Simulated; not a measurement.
# Timings for C5H9N2P: r²SCAN and PBE0

C5H9N2P (SMILES Cc1nn(C)c(C)p1) has 17 atoms, and is taken here as neutral and with spin multiplicity 3, which need not be its ground state. A run at the PBE0/def2-SVPD level (236 basis functions) finished in 22 s, on 4 threads of an Arm Neoverse V1. Every run below took under a minute.

Neighbour distances include: C–P 1.74 to 1.78 Å, N–N 1.33 Å, C–N 1.32 to 1.44 Å, C–C 1.49 to 1.50 Å. Single point, run with an electronic-structure code. Settings: def2-SVPD (236 functions); unrestricted. PBE0 took 22 s on 4 threads of an Arm Neoverse V1. Result: energy −645.86511 hartree.

Another geometry was used too. Neighbour distances include: C–P 1.73 to 1.77 Å, N–N 1.33 Å, C–N 1.31 to 1.44 Å, C–C 1.49 Å. Single point, computed with an electronic-structure code. Settings: def2-SVP (161 functions); unrestricted; no search from other starts. r²SCAN-D4 took 6.3 s on 4 threads of an Arm Neoverse V1. Result: energy −646.12527 hartree.

The PBE0/def2-SVPD run was launched with `dft run input.yaml --threads 4 --pin off --max-ram 7830MiB --events-out events.jsonl --progress --plain --runs-dir runs`.

Each time is the wall time of a single run on a host shared with other jobs, which makes it rough. The program was a development build of December 2026, and later builds may differ in speed. Unless noted, its times include a search for a lower state from other starts. The results hold for the settings shown, and need not be converged.
